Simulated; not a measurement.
# How long does HSE06 take for Zn2Ga2As2Se2?

The system is an interface cell of composition Zn2Ga2As2Se2. A run at the HSE06 level (8 atoms, 4×3×2 k mesh) took 88 s, on one NVIDIA H100 GPU and 2 threads of an AMD EPYC 7R13 (Zen 3).

Cell: 8 atoms, edges of 3.983, 5.633 and 8.016 Å, angles of 90°. Single point with forces, populations, fields on a grid and analysis of states, computed with an electronic-structure code. Settings: plane waves to 420 eV with PAW; a 4×3×2 k mesh; no spin polarisation. HSE06 took 88 s on one NVIDIA H100 GPU and 2 threads of an AMD EPYC 7R13 (Zen 3). Result: gap 1.83 eV, largest force 0.166 eV/Å.

Another structure of this composition, at the start: 8 atoms, edges of 3.983, 5.633 and 8.000 Å, angles of 90°. Relaxation of the atoms and part of the cell, run with an electronic-structure code. Further output: populations. Settings: plane waves to 420 eV with PAW; a 6×4×3 k mesh; no spin polarisation. PBEsol took 86 s on one NVIDIA H100 GPU and 2 threads of an AMD EPYC 7R13 (Zen 3). Result: gap 0.75 eV.

The HSE06 run was launched with `dft run in.yaml --threads 2 --pin off --max-ram 30400MiB --runs-dir r --events-out ev --progress --plain --backend cuda --devices 0, --max-vram 18GiB`.

Each time is the wall time of a single run on a host shared with other jobs, which makes it rough. Other jobs may have used the GPU too. The times of the program are those of a development build of December 2026. Gaps lie between the cell's highest filled and lowest empty level on the k mesh. Results belong to these settings; their convergence is not shown here.
